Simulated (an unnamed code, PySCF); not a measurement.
PI3 at 14 levels of theory: results, times and hardware

PI3 (SMILES IP(I)I) has 4 atoms, and is taken here as neutral and with spin multiplicity 1. A run at the CCSD(T)/def2-TZVPP level (192 basis functions) needed 45 s in the unnamed code, on 4 threads of an Intel Xeon Platinum 8375C (Ice Lake).

Neighbour distances: P–I 2.45 Å. Single points, computed with the unnamed code. Settings: core potential. Hardware for each run: 4 threads of an Intel Xeon Platinum 8375C (Ice Lake).

Method        Basis                       Energy (hartree)  Correlation energy (hartree)  HOMO–LUMO gap (eV)  Dipole (D)  Wall time  Notes
LDA           def2-TZVPP (192 functions)  −1232.07491       –                             2.72                –           1.4 s
BLYP-D4       def2-TZVPP (192 functions)  −1234.41799       –                             2.74                –           1.9 s
B97M-V        def2-TZVPP (192 functions)  −1234.42121       –                             3.21                –           7.5 s
r²SCAN-D4     def2-TZVPP (192 functions)  −1234.88605       –                             3.11                0.05        4.4 s      also forces
CAM-B3LYP-D4  def2-TZVPP (192 functions)  −1234.57429       –                             6.60                –           2.7 s
HSE06-D4      def2-TZVPP (192 functions)  −1234.47027       –                             3.74                –           3.1 s
PBE0-D4       def2-TZVPP (192 functions)  −1234.48100       –                             4.49                –           3.2 s
B2PLYP        def2-TZVPP (192 functions)  −1233.93260       –                             –                   –           6.5 s      17 frozen orbitals
MP2           def2-QZVPP (316 functions)  −1232.96925       −2.16861                      –                   –           13 s       17 frozen orbitals
RPA@PBE       def2-TZVPP (192 functions)  −1232.81019       −2.07737                      –                   –           4.0 s      17 frozen orbitals
CCSD(T)       def2-TZVPP (192 functions)  −1232.38240       −1.59624                      –                   –           45 s       17 frozen orbitals

At the same numerical settings on the same kind of machine, B2PLYP/def2-TZVPP took about 4.7 times as long as LDA/def2-TZVPP, RPA@PBE/def2-TZVPP about 2.8 times and CCSD(T)/def2-TZVPP about 32 times. No ratio to LDA/def2-TZVPP is drawn for r²SCAN-D4/def2-TZVPP or MP2/def2-QZVPP, since the runs differ in settings.

Another geometry was used too. Neighbour distances: P–I 2.44 Å. Single points, computed with PySCF 2.14.0. Settings: core potential.

Method   Basis                    Energy (hartree)  Correlation energy (hartree)  HOMO–LUMO gap (eV)  Dipole (D)  Hardware                         Notes
PBE      def2-SVP (96 functions)  −1234.21749       –                             2.70                0.14        1 thread, Arm Neoverse V1
r²SCAN   def2-SVP (96 functions)  −1234.72905       –                             3.00                0.14        1 thread, Arm Neoverse V1
PBE0     def2-SVP (96 functions)  −1234.31562       –                             4.40                0.13        1 thread, Arm Neoverse V1
B2PLYP   def2-SVP (96 functions)  −1233.41989       –                             –                   –           1 thread, Arm Neoverse V1        17 frozen orbitals
MP2      LANL2DZ (32 functions)   −39.88182         −0.10965                      –                   –           1 thread, Intel Xeon at 2.7 GHz  density fitting with def2-universal-jkfit
CCSD(T)  def2-SVP (96 functions)  −1231.14125       −0.51339                      –                   –           1 thread, Arm Neoverse V1        17 frozen orbitals

The CCSD(T)/def2-TZVPP run was launched with:
    dft run in.yaml --threads 4 --pin off --events-out ev --progress --plain --max-ram 10444MiB

Each time is the wall time of a single run on a host shared with other jobs, which makes it rough. The times of the unnamed code are those of a development build of December 2026. Unless noted, its times include a search for a lower state from other starts. Results belong to these settings; their convergence is not shown here.
